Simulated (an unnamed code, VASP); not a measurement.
# The cost of calculations on AuBr

The system is a crystal of composition AuBr.

Starting cell: 2 atoms, space group Fm-3m, edges of 3.583 Å, angles of 60°, 16.26 Å³ per atom. Relaxations of cell and atoms, run with the unnamed code. Settings: plane waves to 420 eV with PAW; no spin polarisation. Each run used 1 thread of an Arm Neoverse V2.
- PBE (14×14×14 mesh): 26 s; relaxed volume 24.21 Å³/atom, no gap
- PBEsol (13×13×13 mesh): 20 s; relaxed volume 22.35 Å³/atom, no gap

No ratio is drawn from the two times, since the runs differ in settings.

Another cell: 2 atoms, space group Fm-3m, edges of 4.106 Å, angles of 60°, 24.47 Å³ per atom. Single point, computed with VASP 6.6.1. Settings: plane waves to 520 eV with PAW (Au, Br); a 5×5×5 k mesh; no spin polarisation; r²SCAN. Result: no gap, pressure −1.4 GPa.

r²SCAN includes a first step with PBE.

Each step of the r²SCAN run was launched with `mpirun -np 1 vasp_std > vasp.out`.

Times are wall-clock times, each measured once on a host shared with other jobs, which makes it rough. The times of the unnamed code are those of a development build of December 2026. Results belong to these settings; their convergence is not shown here.
